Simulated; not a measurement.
# Timings for C3H6OSi: PBE, CCSD(T) and more

C3H6OSi (SMILES [SiH3]OC1=CC1) has 11 atoms, and is taken here as neutral and with spin multiplicity 1. A run at the CCSD(T)/def2-TZVPP level (250 basis functions) finished in 2.0 min, on 4 threads of an Arm Neoverse V1. Every run below took under five minutes.

Neighbour distances include: Si–O 1.67 Å, C–O 1.32 Å, C–C 1.28 to 1.53 Å, Si–H 1.48 Å. Single points, run with an electronic-structure code. Each run used 4 threads of an Arm Neoverse V1.

| Method | Basis | Energy (hartree) | Correlation energy (hartree) | HOMO–LUMO gap (eV) | Dipole (D) | Wall time | Notes |
| --- | --- | --- | --- | --- | --- | --- | --- |
| PBE-D4 | def2-TZVPP (250 functions) | −482.27402 | – | 4.57 | 0.79 | 2.9 s | also forces |
| r²SCAN-D4 | def2-TZVPP (250 functions) | −482.52072 | – | 5.19 | 0.79 | 8.5 s | also forces |
| PBE0-D4 | def2-TZVPP (250 functions) | −482.31420 | – | 6.61 | – | 7.0 s |  |
| ωB97M-V | def2-TZVPP (250 functions) | −482.55467 | – | 10.50 | 0.77 | 11 s | also forces |
| ωB97X-V | def2-TZVPP (250 functions) | −482.55073 | – | 10.93 | – | 10 s |  |
| B2PLYP | def2-TZVPP (250 functions) | −482.37823 | – | – | – | 5.5 s | 9 frozen orbitals |
| MP2 | def2-QZVPP (478 functions) | −481.82059 | −0.89473 | – | – | 19 s | 9 frozen orbitals |
| CCSD(T) | def2-TZVPP (250 functions) | −481.81842 | −0.91054 | – | – | 2.0 min | 9 frozen orbitals |

At the same numerical settings on the same kind of machine, r²SCAN-D4/def2-TZVPP took about 2.9 times as long as PBE-D4/def2-TZVPP, and ωB97M-V/def2-TZVPP about 3.8 times. No ratio to PBE-D4/def2-TZVPP is drawn for the other higher levels, since the runs differ in settings.

The CCSD(T)/def2-TZVPP run was launched with `dft run in.yaml --threads 4 --pin off --events-out ev --progress --plain --max-ram 10444MiB`.

Each time is the wall time of a single run on a host shared with other jobs, which makes it rough. The times of the program are those of a development build of December 2026. Unless noted, its times include a search for a lower state from other starts. Results belong to these settings; their convergence is not shown here.
